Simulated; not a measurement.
The cost of calculations on HgTe

The system is a crystal of composition HgTe. A relaxation of cell and atoms at the r²SCAN level (4 atoms, 4×4×4 k mesh) needed 3.2 min, on 1 thread of an Arm Neoverse V2.

Starting cell: 4 atoms, space group Pmma, edges of 5.957, 3.942 and 6.082 Å, angles of 90°, 35.71 Å³ per atom. Relaxations of cell and atoms, computed with an electronic-structure code. Settings: a 4×4×4 k mesh; no spin polarisation.

Method  Basis        Relaxed volume (Å³/atom)  Gap (eV)  Wall time  Hardware
PBE     PAW, 420 eV  27.42                     none      82 s       1 thread, Intel Xeon Platinum 8259CL (Cascade Lake)
r²SCAN  PAW, 500 eV  27.06                     none      3.2 min    1 thread, Arm Neoverse V2

No cost ratio is given, since the runs differ in hardware and settings.

The r²SCAN run was launched with:
    dft run input.yaml --threads 1 --pin off --max-ram 3072MiB --backend cpu --events-out ev --progress --plain --runs-dir out

Each time is the wall time of a single run on a shared host, where other jobs can slow it. The times of the program are those of a development build of December 2026. The results hold for the settings shown, and need not be converged.
